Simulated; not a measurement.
# Timings for NbTl3: PBE and r²SCAN

The system is a crystal of composition NbTl3. A relaxation of cell and atoms at the r²SCAN level (4 atoms, 7×7×7 k mesh) took 29 s, on 2 threads of an Intel Xeon 6975P-C (Granite Rapids), building on an earlier run.

Starting cell: 4 atoms, space group Pm-3m, edges of 4.575 Å, angles of 90°, 23.93 Å³ per atom. Relaxation of cell and atoms, run with an electronic-structure code. Further output: DOS, Bader charges, populations and fields on a grid. Settings: plane waves to 500 eV with PAW; a 7×7×7 k mesh; no spin polarisation; started from an earlier run. r²SCAN took 29 s on 2 threads of an Intel Xeon 6975P-C (Granite Rapids). Result: relaxed volume 23.35 Å³/atom, no gap.

Starting cell: 4 atoms, space group Pm-3m, edges of 4.654 Å, angles of 90°, 25.20 Å³ per atom. Relaxation of cell and atoms, computed with an electronic-structure code. Settings: plane waves to 420 eV with PAW; a 10×10×10 k mesh; no spin polarisation. PBE took 46 s on 1 thread of an Arm Neoverse V1. Result: relaxed volume 24.07 Å³/atom, no gap.

The r²SCAN run was launched with `dft run input.yaml --threads 2 --pin off --max-ram 3584MiB --backend cpu --events-out ev --progress --plain --runs-dir out`.

Times are wall-clock times, each measured once on a shared host, where other jobs can slow it. The times of the program are those of a development build of December 2026. Results belong to these settings; their convergence is not shown here.
